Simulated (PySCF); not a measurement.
# C3H3AcO6: results and run times by method

C3H3AcO6 has 13 atoms, and is taken here as neutral and with spin multiplicity 1. A run at the B3LYP level (228 basis functions) needed 26 s in PySCF, on 4 threads of an Arm Neoverse V1, building on an earlier run. Every run below took under a minute.

Neighbour distances: Ac–O 2.54 Å, Ac–C 2.90 Å, C–O 1.28 Å, C–H 1.12 Å. Single points with forces, run with PySCF 2.14.0. Settings: Ac Stuttgart RSC 1997 with ECP60, O def2-SVP, C def2-SVP, H def2-SVP (228 functions); density fitting; started from an earlier run. Each one ran with 4 threads of an Arm Neoverse V1.
- BP86: 21 s; energy −943.16511 hartree, HOMO–LUMO gap 5.36 eV
- B3LYP: 26 s; energy −943.05237 hartree, HOMO–LUMO gap 7.54 eV
- CAM-B3LYP: 38 s; energy −942.75304 hartree, HOMO–LUMO gap 10.22 eV
- ωB97X: 44 s; energy −942.86115 hartree, HOMO–LUMO gap 11.35 eV

No ratio to BP86 is drawn for B3LYP, CAM-B3LYP or ωB97X, because of a start from an earlier run.

The B3LYP run was launched with `OMP_NUM_THREADS=4 python run.py`.

Each time is the wall time of a single run on a shared host, where other jobs can slow it. Results belong to these settings; their convergence is not shown here.
